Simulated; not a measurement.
# Timings for C5H4OS2: HF and r²SCAN

C5H4OS2 (SMILES c1cc2c(o1)SCS2) has 12 atoms, and is taken here as neutral and with spin multiplicity 1. A run at the r²SCAN-D4/def2-SVP level (140 basis functions) took 1.7 s, on 4 threads of an Arm Neoverse V2. Every run below took under ten seconds.

Neighbour distances: C–S 1.74 to 1.84 Å, C–O 1.34 to 1.35 Å, C–C 1.36 to 1.41 Å, C–H 1.07 to 1.09 Å. Single points, computed with an electronic-structure code. Hardware for each run: 4 threads of an Arm Neoverse V2.

| Method | Basis | Energy (hartree) | Wall time | Notes |
| --- | --- | --- | --- | --- |
| r²SCAN-D4 | def2-SVP (140 functions) | −1063.85255 | 1.7 s | no search from other starts |
| HF | STO-3G (52 functions) | −1049.54488 | 0.18 s |  |

No ratio is drawn from the two times, since the runs differ in settings.

The r²SCAN-D4/def2-SVP run was launched with `dft run input.yaml --threads 4 --pin off --max-ram 7830MiB --events-out events.jsonl --progress --plain --runs-dir runs`.

Each time is the wall time of a single run on a host shared with other jobs, which makes it rough. The times of the program are those of a development build of December 2026. Unless noted, its times include a search for a lower state from other starts. The results hold for the settings shown, and need not be converged.
